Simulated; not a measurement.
CFO2 at 2 levels of theory: results, times and hardware

CFO2 (SMILES O=C([O-])F) has 4 atoms, and is taken here with a charge of −1 and with spin multiplicity 3, which need not be its ground state. A run at the CCSD(T)/def2-TZVPPD level (157 basis functions) took 2.4 min, on 2 threads of an AMD EPYC (Zen 3). Every run below took under five minutes.

Neighbour distances: C–F 1.49 Å, C–O 1.30 Å. Single points, computed with an electronic-structure code. Settings: unrestricted. Hardware for each run: 2 threads of an AMD EPYC (Zen 3).

Method   Basis                        Energy (hartree)  Correlation energy (hartree)  Wall time  Notes
PBE0     def2-TZVPD (157 functions)   −288.16637        –                             11 s       also forces
CCSD(T)  def2-TZVPPD (157 functions)  −287.97238        −0.89159                      2.4 min    4 frozen orbitals

No cost ratio is given, since the runs differ in settings. The highest filled level lies above zero in at least one run, where the extra charge is then held only by the finite basis. The T1 diagnostic reaches 0.049, so coupled cluster is less dependable here than usual.

The CCSD(T)/def2-TZVPPD run was launched with:
    dft run input.yaml --threads 2 --pin off --max-ram 4350MiB --events-out events.jsonl --progress --plain --runs-dir runs

Times are wall-clock times, each measured once on a shared host, where other jobs can slow it. The times of the program are those of a development build of December 2026. Unless noted, its times include a search for a lower state from other starts. Results belong to these settings; their convergence is not shown here.
